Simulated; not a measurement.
# How long does r²SCAN take for C3H9NOSi?

C3H9NOSi (SMILES C=NCC[SiH2]O) has 15 atoms, and is taken here as neutral and with spin multiplicity 1. A run at the r²SCAN-D4/def2-SVP level (133 basis functions) needed 1.4 s, on 4 threads of an Arm Neoverse V2.

Neighbour distances include: Si–O 1.62 Å, Si–C 1.91 Å, C–N 1.25 to 1.43 Å, C–C 1.53 Å. Single points, run with an electronic-structure code. Each one ran with 4 threads of an Arm Neoverse V2.

| Method | Basis | Energy (hartree) | Wall time | Notes |
| --- | --- | --- | --- | --- |
| r²SCAN-D4 | def2-SVP (133 functions) | −538.76922 | 1.4 s | no search from other starts |
| HF | STO-3G (43 functions) | −530.62166 | 0.14 s |  |

No cost ratio is given, since the runs differ in settings.

The r²SCAN-D4/def2-SVP run was launched with `dft run input.yaml --threads 4 --pin off --max-ram 7830MiB --events-out events.jsonl --progress --plain --runs-dir runs`.

Times are wall-clock times, each measured once on a shared host, where other jobs can slow it. The program was a development build of December 2026, and later builds may differ in speed. Unless noted, its times include a search for a lower state from other starts. Results belong to these settings; their convergence is not shown here.
